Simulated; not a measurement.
# CH4InS: results and run times by method

CH4InS (SMILES [CH3][In][SH]) has 7 atoms, and is taken here as neutral and with spin multiplicity 4, which need not be its ground state. A run at the CCSD(T)/def2-SVPD level (111 basis functions) took 4.1 min, on 1 thread of an Arm Neoverse V2. Every run below took under five minutes.

Neighbour distances: In–S 2.44 Å, In–C 2.20 Å, S–H 1.35 Å, C–H 1.09 Å. Single points, run with an electronic-structure code. Settings: def2-SVPD (111 functions); unrestricted; core potential. Each one ran with 1 thread of an Arm Neoverse V2.

| Method | Energy (hartree) | Correlation energy (hartree) | Wall time | Notes |
| --- | --- | --- | --- | --- |
| PBE | −628.30515 | – | 33 s |  |
| SVWN5 | −626.45559 | – | 16 s |  |
| r²SCAN | −628.55632 | – | 83 s |  |
| HF | −626.67009 | – | 19 s |  |
| MP2 | −627.01601 | −0.34593 | 15 s | 10 frozen orbitals |
| CCSD(T) | −627.07490 | −0.40481 | 4.1 min | 10 frozen orbitals |

No ratio to PBE is drawn for r²SCAN, MP2 or CCSD(T), because of different settings or searches for a lower state. MP2 gives 85 % of the correlation energy of CCSD(T).

The CCSD(T) run was launched with `dft run input.yaml --threads 1 --pin off --max-ram 2610MiB --events-out events.jsonl --progress --plain --runs-dir runs`.

Times are wall-clock times, each measured once on a host shared with other jobs, which makes it rough. The program was a development build of December 2026, and later builds may differ in speed. Unless noted, its times include a search for a lower state from other starts. The results hold for the settings shown, and need not be converged.
